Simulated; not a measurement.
# The cost of calculations on Ge3

Ge3 has 3 atoms, and is taken here as neutral and with spin multiplicity 3, which need not be its ground state. A run at the PBE0/def2-TZVP level (144 basis functions) finished in 31 s, on 2 threads of an Intel Xeon Platinum 8488C (Sapphire Rapids). Every run below took under a minute.

Neighbour distances: Ge–Ge 2.32 Å. Single point with forces, run with an electronic-structure code. Settings: def2-TZVP (144 functions); unrestricted. PBE0 took 31 s on 2 threads of an Intel Xeon Platinum 8488C (Sapphire Rapids). Result: energy −6230.17002 hartree, dipole 0.77 D.

The starting geometry is the same as above. Geometry optimisation, computed with an electronic-structure code. Settings: def2-TZVP (144 functions); unrestricted; no search from other starts. PBE-D4 took 16 s on 2 threads of an Intel Xeon Platinum 8488C (Sapphire Rapids). Result: energy −6230.06531 hartree.

The PBE0 run was launched with `dft run in.yaml --threads 2 --pin off --events-out ev --progress --plain --max-ram 4352MiB`.

Times are wall-clock times, each measured once on a shared host, where other jobs can slow it. The program was a development build of December 2026, and later builds may differ in speed. Unless noted, its times include a search for a lower state from other starts. Results belong to these settings; their convergence is not shown here.
